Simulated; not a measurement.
# Ir3O5: results and run times by method

Ir3O5 has 8 atoms, and is taken here as neutral and with spin multiplicity 2. A run at the RPA@PBE/def2-TZVP level (275 basis functions) finished in 23 s, on 4 threads of an AMD EPYC 7B13 (Zen 3), building on an earlier run.

Neighbour distances: Ir–Ir 2.39 to 2.47 Å, Ir–O 1.69 to 1.96 Å. Single points, computed with an electronic-structure code. Settings: unrestricted; no search from other starts; core potential. Each one ran with 4 threads of an AMD EPYC 7B13 (Zen 3).

| Method | Basis | Energy (hartree) | Correlation energy (hartree) | Dipole (D) | Wall time | Notes |
| --- | --- | --- | --- | --- | --- | --- |
| LDA | def2-TZVP (275 functions) | −686.39780 | – | – | 3.9 s | started from an earlier run |
| PBE-D4 | def2-TZVP (275 functions) | −689.22605 | – | 0.68 | 8.0 s | started from an earlier run; also forces |
| r²SCAN-D4 | def2-TZVP (275 functions) | −689.37378 | – | – | 17 s | started from an earlier run |
| HF | def2-mTZVPP (228 functions) | −684.50195 | – | – | 13 s |  |
| HSE06-D4 | def2-TZVP (275 functions) | −688.88908 | – | – | 23 s | started from an earlier run |
| PBE0-D4 | def2-TZVP (275 functions) | −688.90273 | – | – | 68 s | started from an earlier run |
| r²SCANh-D4 | def2-TZVP (275 functions) | −689.21908 | – | – | 36 s | started from an earlier run |
| B2PLYP | def2-SVP (166 functions) | −687.95443 | – | – | 21 s | 5 frozen orbitals |
| MP2 | def2-TZVP (275 functions) | −687.25555 | −2.63642 | – | 44 s | 5 frozen orbitals; started from an earlier run |
| RPA@PBE | def2-TZVP (275 functions) | −688.16247 | −3.81392 | – | 23 s | 5 frozen orbitals; started from an earlier run |

No ratio to PBE-D4/def2-TZVP is drawn for the higher levels, since the runs differ in settings. ⟨S²⟩ of the unrestricted determinant reaches 3.10, against 0.75 for a pure spin state.

The RPA@PBE/def2-TZVP run was launched with `dft run in.yaml --threads 4 --pin off --events-out ev --progress --plain --max-ram 4787MiB`.

Times are wall-clock times, each measured once on a host shared with other jobs, which makes it rough. The program was a development build of December 2026, and later builds may differ in speed. Results belong to these settings; their convergence is not shown here.
